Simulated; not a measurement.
Timings for C2H7BSeSi: PBE, CCSD(T) and more

C2H7BSeSi (SMILES BC=C[Se][SiH3]) has 12 atoms, and is taken here as neutral and with spin multiplicity 1. A run at the CCSD(T)/def2-TZVPP level (281 basis functions) needed 6.4 min, on 4 threads of an Arm Neoverse V2. Every run below took under ten minutes.

Neighbour distances include: Si–Se 2.29 Å, C–Se 1.88 Å, C–C 1.35 Å, B–C 1.52 Å. Single points, run with an electronic-structure code. Hardware for each run: 4 threads of an Arm Neoverse V2.

Method     Basis                       Energy (hartree)  Correlation energy (hartree)  HOMO–LUMO gap (eV)  Dipole (D)  Wall time  Notes
PBE-D4     def2-TZVPP (281 functions)  −2795.68005       –                             3.08                2.39        3.6 s      also forces
r²SCAN-D4  def2-TZVPP (281 functions)  −2796.23629       –                             3.47                2.24        7.5 s      also forces
B3LYP-D4   def2-TZVPP (281 functions)  −2796.42774       –                             4.49                2.17        8.0 s      also forces
PBE0-D4    def2-TZVPP (281 functions)  −2795.80363       –                             4.87                –           5.0 s
ωB97X-V    def2-TZVPP (281 functions)  −2796.04287       –                             9.03                –           12 s
B2PLYP     def2-TZVPP (281 functions)  −2795.73794       –                             –                   –           9.0 s      17 frozen orbitals
MP2        def2-QZVPP (540 functions)  −2794.52310       −1.16023                      –                   –           48 s       17 frozen orbitals
CCSD(T)    def2-TZVPP (281 functions)  −2794.21057       −0.90868                      –                   –           6.4 min    17 frozen orbitals

At the same numerical settings on the same kind of machine, r²SCAN-D4/def2-TZVPP took about 2.1 times as long as PBE-D4/def2-TZVPP, and B3LYP-D4/def2-TZVPP about 2.2 times. No ratio to PBE-D4/def2-TZVPP is drawn for the other higher levels, since the runs differ in settings.

The CCSD(T)/def2-TZVPP run was launched with:
    dft run in.yaml --threads 4 --pin off --events-out ev --progress --plain --max-ram 10444MiB

Times are wall-clock times, each measured once on a shared host, where other jobs can slow it. The times of the program are those of a development build of December 2026. Unless noted, its times include a search for a lower state from other starts. Results belong to these settings; their convergence is not shown here.
